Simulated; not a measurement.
# How long does CCSD(T) take for C4H5BF3N?

C4H5BF3N (SMILES FC(F)(F)C1C=CBN1) has 14 atoms, and is taken here as neutral and with spin multiplicity 1. A run at the CCSD(T)/def2-SVP level (151 basis functions) took 63 s, on 4 threads of an Arm Neoverse V1. Every run below took under five minutes.

Neighbour distances include: C–F 1.34 to 1.35 Å, C–N 1.45 Å, C–C 1.35 to 1.53 Å, B–N 1.41 Å. Single points, computed with an electronic-structure code. Hardware for each run: 4 threads of an Arm Neoverse V1.

| Method | Basis | Energy (hartree) | Correlation energy (hartree) | Wall time | Notes |
| --- | --- | --- | --- | --- | --- |
| MP2 | def2-TZVPP (349 functions) | −533.77091 | −1.67500 | 14 s | 9 frozen orbitals |
| CCSD(T) | def2-SVP (151 functions) | −532.86950 | −1.40551 | 63 s | 9 frozen orbitals |

No cost ratio is given, since the runs differ in settings.

Another geometry was used too. Neighbour distances include: C–F 1.34 to 1.35 Å, C–N 1.44 Å, C–C 1.33 to 1.53 Å, B–N 1.39 Å. Single point, computed with an electronic-structure code. Settings: def2-SVP (151 functions); no search from other starts. r²SCAN-D4 took 2.2 s on 4 threads of an Arm Neoverse V1. Result: energy −533.94118 hartree.

The CCSD(T)/def2-SVP run was launched with `dft run input.yaml --threads 4 --pin off --max-ram 7830MiB --events-out events.jsonl --progress --plain --runs-dir runs`.

Each time is the wall time of a single run on a host shared with other jobs, which makes it rough. The program was a development build of December 2026, and later builds may differ in speed. Unless noted, its times include a search for a lower state from other starts. The results hold for the settings shown, and need not be converged.
